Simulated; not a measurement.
# What PBE and CCSD(T) cost for SiNH7O2

SiNH7O2 has 11 atoms, and is taken here as neutral and with spin multiplicity 1. A run at the CCSD(T)/def2-TZVPP level (233 basis functions) took 86 s, on 4 threads of an Arm Neoverse V2.

Neighbour distances include: Si–O 1.64 to 2.09 Å, Si–N 1.87 Å, Si–H 1.49 to 1.50 Å, O–H 0.96 Å. The geometry comes from a search for a transition state. Single points, run with an electronic-structure code. Hardware for each run: 4 threads of an Arm Neoverse V2.

| Method | Basis | Energy (hartree) | Correlation energy (hartree) | HOMO–LUMO gap (eV) | Wall time | Notes |
| --- | --- | --- | --- | --- | --- | --- |
| LDA | def2-TZVPP (233 functions) | −496.34167 | – | – | 0.85 s |  |
| PBE-D4 | def2-TZVPP (233 functions) | −498.68392 | – | – | 1.4 s |  |
| B97M-V | def2-TZVPP (233 functions) | −498.92371 | – | – | 5.5 s |  |
| r²SCAN-D4 | def2-TZVPP (233 functions) | −498.93063 | – | – | 2.9 s |  |
| HF | STO-3G (31 functions) | −491.02510 | – | – | 0.10 s |  |
| B3LYP-D4 | def2-TZVPP (233 functions) | −499.09703 | – | – | 1.8 s |  |
| PBE0-D4 | def2-TZVPP (233 functions) | −498.71413 | – | 7.99 | 2.0 s |  |
| ωB97M-V | def2-TZVPP (233 functions) | −498.95892 | – | – | 6.0 s |  |
| PBE-QIDH | def2-TZVPP (233 functions) | −498.60092 | – | – | 3.7 s | 8 frozen orbitals |
| MP2 | def2-QZVPP (451 functions) | −498.28131 | −0.94324 | – | 16 s | 8 frozen orbitals |
| RPA@PBE | def2-TZVPP (233 functions) | −498.65772 | −1.39431 | – | 3.7 s | 8 frozen orbitals |
| CCSD(T) | def2-TZVPP (233 functions) | −498.25239 | −0.93373 | – | 86 s | 8 frozen orbitals |

At the same numerical settings on the same kind of machine, PBE-QIDH/def2-TZVPP took about 2.7 times as long as PBE-D4/def2-TZVPP, RPA@PBE/def2-TZVPP about 2.7 times and CCSD(T)/def2-TZVPP about 63 times. No ratio to PBE-D4/def2-TZVPP is drawn for MP2/def2-QZVPP, since the runs differ in settings.

The CCSD(T)/def2-TZVPP run was launched with `dft run in.yaml --threads 4 --pin off --events-out ev --progress --plain --max-ram 9574MiB`.

Times are wall-clock times, each measured once on a host shared with other jobs, which makes it rough. The times of the program are those of a development build of December 2026. Unless noted, its times include a search for a lower state from other starts. The results hold for the settings shown, and need not be converged.
